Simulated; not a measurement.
# The cost of calculations on CH4AlO

CH4AlO has 7 atoms, and is taken here with a charge of −1 and with spin multiplicity 1. A run at the r²SCAN-D4/def2-SVPD level (99 basis functions) needed 2.3 s, on 1 thread of an Arm Neoverse V2. Every run below took under ten seconds.

Neighbour distances: Al–C 2.04 Å, C–O 1.24 Å, Al–H 1.64 to 1.69 Å. No bond of normal length joins CH2AlO, H and H, which come within 0.82 Å. Single points, computed with an electronic-structure code. Each one ran with 1 thread of an Arm Neoverse V2.

| Method | Basis | Energy (hartree) | Wall time | Notes |
| --- | --- | --- | --- | --- |
| r²SCAN-D4 | def2-SVPD (99 functions) | −357.79684 | 2.3 s | no search from other starts |
| HF | STO-3G (23 functions) | −352.18734 | 0.08 s |  |

No cost ratio is given, since the runs differ in settings.

The r²SCAN-D4/def2-SVPD run was launched with `dft run input.yaml --threads 1 --pin off --max-ram 2610MiB --events-out events.jsonl --progress --plain --runs-dir runs`.

Times are wall-clock times, each measured once on a host shared with other jobs, which makes it rough. The times of the program are those of a development build of December 2026. Unless noted, its times include a search for a lower state from other starts. The results hold for the settings shown, and need not be converged.
